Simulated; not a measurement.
# Pb31SbS32: results and run times by method

The system is a supercell of composition Pb31SbS32 with a charge of +1 per cell. A run at the HSE06 level (64 atoms, 1×1×1 shifted k mesh) needed 31 s, on one NVIDIA GB200 GPU and 8 threads of an Arm Neoverse V2. Every run below took under a minute.

Cell: 64 atoms, edges of 11.800 Å, angles of 90°, 25.67 Å³ per atom. Single points with forces, populations and analysis of states, run with an electronic-structure code. Settings: a 1×1×1 shifted k mesh; no spin polarisation; symmetry off. Each one ran with one NVIDIA GB200 GPU and 8 threads of an Arm Neoverse V2.

| Method | Basis | Gap (eV) | Largest force (eV/Å) | Wall time |
| --- | --- | --- | --- | --- |
| r²SCAN | PAW, 500 eV | 1.64 | 0.015 | 5.9 s |
| HSE06 | PAW, 420 eV | 2.05 | 0.052 | 31 s |

No ratio is drawn from the two times, since the runs differ in settings.

The HSE06 run was launched with `dft run in.yaml --threads 8 --pin off --max-ram 118750MiB --runs-dir r --events-out ev --progress --plain --backend cuda --devices 0, --max-vram 170GiB`.

Each time is the wall time of a single run on a host shared with other jobs, which makes it rough. Other jobs may have used the GPU too. The program was a development build of December 2026, and later builds may differ in speed. Gaps lie between the cell's highest filled and lowest empty level on the k mesh. The results hold for the settings shown, and need not be converged.
